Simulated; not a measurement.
# The cost of calculations on CH4NTe

CH4NTe (SMILES C=N[TeH2+]) has 7 atoms, and is taken here with a charge of +1 and with spin multiplicity 1. A run at the r²SCAN-D4/def2-SVP level (74 basis functions) finished in 2.1 s, on 2 threads of an Intel Xeon at 2.5 GHz (Skylake/Cascade Lake). Every run below took under ten seconds.

Neighbour distances: N–Te 2.07 Å, C–N 1.25 Å, Te–H 1.63 Å, C–H 1.09 Å. Single points, computed with an electronic-structure code. Each one ran with 2 threads of an Intel Xeon at 2.5 GHz (Skylake/Cascade Lake).
- r²SCAN-D4 (def2-SVP, 74 functions; no search from other starts; core potential): 2.1 s; energy −362.89654 hartree
- HF (STO-3G, 41 functions): 0.74 s; energy −6640.30417 hartree

No ratio is drawn from the two times, since the runs differ in settings.

The r²SCAN-D4/def2-SVP run was launched with `dft run input.yaml --threads 2 --pin off --max-ram 4350MiB --events-out events.jsonl --progress --plain --runs-dir runs`.

Times are wall-clock times, each measured once on a host shared with other jobs, which makes it rough. The program was a development build of December 2026, and later builds may differ in speed. Unless noted, its times include a search for a lower state from other starts. Results belong to these settings; their convergence is not shown here.
